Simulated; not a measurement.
# Sr2Ca3PbGe2: results and run times by method

The system is a crystal of composition Sr2Ca3PbGe2. A run at the r²SCAN level (8 atoms, 6×6×4 k mesh) took 42 s, on 1 thread of an Intel Xeon 6975P-C (Granite Rapids). Every run below took under a minute.

Cell: 8 atoms, space group P4mm, edges of 5.095, 5.095 and 9.411 Å, angles of 90°, 30.54 Å³ per atom. Single points with forces and stress, run with an electronic-structure code. Settings: no spin polarisation. Each run used 1 thread of an Intel Xeon 6975P-C (Granite Rapids).

| Method | Basis | k mesh | Gap (eV) | Pressure (GPa) | Largest force (eV/Å) | Wall time |
| --- | --- | --- | --- | --- | --- | --- |
| PBE | PAW, 420 eV | 4×4×4 | none | 0.0 | 0.051 | 11 s |
| r²SCAN | PAW, 500 eV | 6×6×4 | none | −0.7 | 0.102 | 42 s |

No ratio is drawn from the two times, since the runs differ in settings.

The r²SCAN run was launched with `dft run input.yaml --threads 1 --pin off --max-ram 2560MiB --backend cpu --events-out ev --progress --plain --runs-dir out`.

Times are wall-clock times, each measured once on a host shared with other jobs, which makes it rough. The program was a development build of December 2026, and later builds may differ in speed. The results hold for the settings shown, and need not be converged.
